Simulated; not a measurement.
# The cost of calculations on ZnNH3F

ZnNH3F has 6 atoms, and is taken here with a charge of +1 and with spin multiplicity 1. A run at the CCSD(T)/def2-TZVP level (128 basis functions) finished in 95 s, on 1 thread of an Arm Neoverse N1.

Neighbour distances: Zn–F 1.97 Å, Zn–N 1.80 Å, F–H 0.94 Å, N–H 1.02 Å. Single points, run with an electronic-structure code. Each one ran with 1 thread of an Arm Neoverse N1.
- PBE0 (def2-TZVPD, 155 functions; also forces): 9.9 s; energy −1935.17439 hartree, HOMO–LUMO gap 4.67 eV
- CCSD(T) (def2-TZVP, 128 functions; 7 frozen orbitals): 95 s; energy −1934.33407 hartree, correlation energy −1.08712 hartree

No cost ratio is given, since the runs differ in settings.

Another geometry was used too. Neighbour distances: Zn–F 2.06 Å, Zn–N 1.81 Å, F–H 0.96 Å, N–H 1.02 Å. Single point, run with an electronic-structure code. Settings: def2-SVP (74 functions); no search from other starts. r²SCAN-D4 took 2.9 s on 1 thread of an Arm Neoverse N1. Result: energy −1935.03940 hartree.

The CCSD(T)/def2-TZVP run was launched with `dft run input.yaml --threads 1 --pin off --max-ram 2610MiB --events-out events.jsonl --progress --plain --runs-dir runs`.

Each time is the wall time of a single run on a shared host, where other jobs can slow it. The program was a development build of December 2026, and later builds may differ in speed. Unless noted, its times include a search for a lower state from other starts. Results belong to these settings; their convergence is not shown here.
